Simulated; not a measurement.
# C2H6N2OSi2 at 3 levels of theory: results, times and hardware

C2H6N2OSi2 (SMILES N#CC=N[SiH2]O[SiH3]) has 13 atoms, and is taken here as neutral and with spin multiplicity 1. A run at the CCSD(T)/def2-SVP level (136 basis functions) needed 14 s, on 4 threads of an Arm Neoverse V2.

Neighbour distances include: Si–O 1.64 to 1.66 Å, Si–N 1.75 Å, C–N 1.16 to 1.26 Å, C–C 1.46 Å. Single points, computed with an electronic-structure code. Each one ran with 4 threads of an Arm Neoverse V2.
- MP2 (def2-TZVPP, 323 functions; 15 frozen orbitals): 6.6 s; energy −842.22800 hartree, correlation energy −1.16323 hartree
- CCSD(T) (def2-SVP, 136 functions; 15 frozen orbitals): 14 s; energy −841.56254 hartree, correlation energy −1.02586 hartree

No ratio is drawn from the two times, since the runs differ in settings.

Another geometry was used too. Neighbour distances include: Si–O 1.61 to 1.63 Å, Si–N 1.73 Å, C–N 1.15 to 1.25 Å, C–C 1.43 Å. Single point, computed with an electronic-structure code. Settings: def2-SVP (136 functions); no search from other starts. r²SCAN-D4 took 1.4 s on 4 threads of an Arm Neoverse V2. Result: energy −842.99071 hartree.

The CCSD(T)/def2-SVP run was launched with `dft run input.yaml --threads 4 --pin off --max-ram 7830MiB --events-out events.jsonl --progress --plain --runs-dir runs`.

Each time is the wall time of a single run on a shared host, where other jobs can slow it. The times of the program are those of a development build of December 2026. Unless noted, its times include a search for a lower state from other starts. The results hold for the settings shown, and need not be converged.
